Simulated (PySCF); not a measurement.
# What KT3 and PBE0 cost for C8H8O2S2

C8H8O2S2 (SMILES CC(=O)O.c1cc2sccc2s1) has 20 atoms, and is taken here as neutral and with spin multiplicity 1. An NMR calculation at the PBE0/pcSseg-1 level (258 basis functions) needed 3.7 min in PySCF, on 1 thread of an Intel Xeon at 2.5 GHz.

Neighbour distances include: C–S 1.73 Å, C–O 1.20 to 1.34 Å, C–C 1.36 to 1.50 Å, O–H 0.97 Å. No bond of normal length joins C6H4S2 and C2H4O2, which come within 2.66 Å. NMR calculation, computed with PySCF 2.14.0 (with in-house routines). Settings: pcSseg-1 (258 functions); density fitting. PBE0 took 3.7 min on 1 thread of an Intel Xeon at 2.5 GHz. Result: mean C shielding 59.6 ppm, mean H shielding 26.56 ppm, HOMO–LUMO gap 5.48 eV.

Another geometry was used too. Neighbour distances include: C–S 1.73 Å, C–O 1.20 to 1.34 Å, C–C 1.36 to 1.50 Å, O–H 0.97 Å. No bond of normal length joins C6H4S2 and C2H4O2, which come within 2.52 Å. TDDFT calculation with polarisability, computed with PySCF 2.14.0 (with in-house routines). Settings: jun-cc-pV(D+d)Z (274 functions); density fitting. KT3 (1 singlet and 2 triplets) took 4.6 min on 1 thread of an Intel Xeon at 2.5 GHz. Result: lowest singlet excitation 4.37 eV, HOMO–LUMO gap 3.74 eV.

Times are wall-clock times, each measured once on a host shared with other jobs, which makes it rough. Results belong to these settings; their convergence is not shown here.
